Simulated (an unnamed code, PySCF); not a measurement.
# C6H14O: results and run times by method

C6H14O (SMILES CCC(C)C(C)O) has 21 atoms, and is taken here as neutral and with spin multiplicity 1. A run at the CCSD(T)/def2-SVP level (168 basis functions) needed 46 s in the unnamed code, on 4 threads of an Intel Xeon Platinum 8259CL (Cascade Lake).

Neighbour distances: C–O 1.41 Å, C–C 1.52 to 1.55 Å, O–H 0.96 Å, C–H 1.09 to 1.10 Å. NMR calculations, computed with PySCF 2.14.0 (with in-house routines). Settings: density fitting. Hardware for each run: 1 thread of an Arm Neoverse N1.

| Method | Basis | Mean C shielding (ppm) | Mean H shielding (ppm) | HOMO–LUMO gap (eV) | Notes |
| --- | --- | --- | --- | --- | --- |
| PBE | pcseg-1 (168 functions) | 155.4 | 30.55 | 6.47 |  |
| PBE0 | pcSseg-1 (189 functions) | 153.1 | 30.54 | 8.96 | also field gradients |
| ωB97X | pcseg-1 (168 functions) | 163.9 | 30.79 | 13.45 | also field gradients |

No ratio to PBE/pcseg-1 is drawn for PBE0/pcSseg-1 or ωB97X/pcseg-1, since the runs differ in settings.

Another geometry was used too. Neighbour distances: C–O 1.43 Å, C–C 1.53 to 1.54 Å, O–H 0.97 Å, C–H 1.11 to 1.12 Å. Single points, run with the unnamed code. Each run used 4 threads of an Intel Xeon Platinum 8259CL (Cascade Lake).

| Method | Basis | Energy (hartree) | Correlation energy (hartree) | Wall time | Notes |
| --- | --- | --- | --- | --- | --- |
| MP2 | def2-TZVPP (413 functions) | −311.64235 | −1.30600 | 14 s | 7 frozen orbitals |
| CCSD(T) | def2-SVP (168 functions) | −311.17405 | −1.18237 | 46 s | 7 frozen orbitals |

No ratio is drawn from the two times, since the runs differ in settings.

Another geometry was used too. Neighbour distances: C–O 1.42 Å, C–C 1.52 to 1.54 Å, O–H 0.96 Å, C–H 1.09 to 1.10 Å. Single point, computed with the unnamed code. Settings: def2-SVP (168 functions); no search from other starts. r²SCAN-D4 took 2.4 s on 4 threads of an Intel Xeon Platinum 8259CL (Cascade Lake). Result: energy −311.87359 hartree.

The CCSD(T)/def2-SVP run was launched with `dft run input.yaml --threads 4 --pin off --max-ram 8700MiB --events-out events.jsonl --progress --plain --runs-dir runs`.

Times are wall-clock times, each measured once on a host shared with other jobs, which makes it rough. The unnamed code was a development build of December 2026, and later builds may differ in speed. Unless noted, its times include a search for a lower state from other starts. The results hold for the settings shown, and need not be converged.
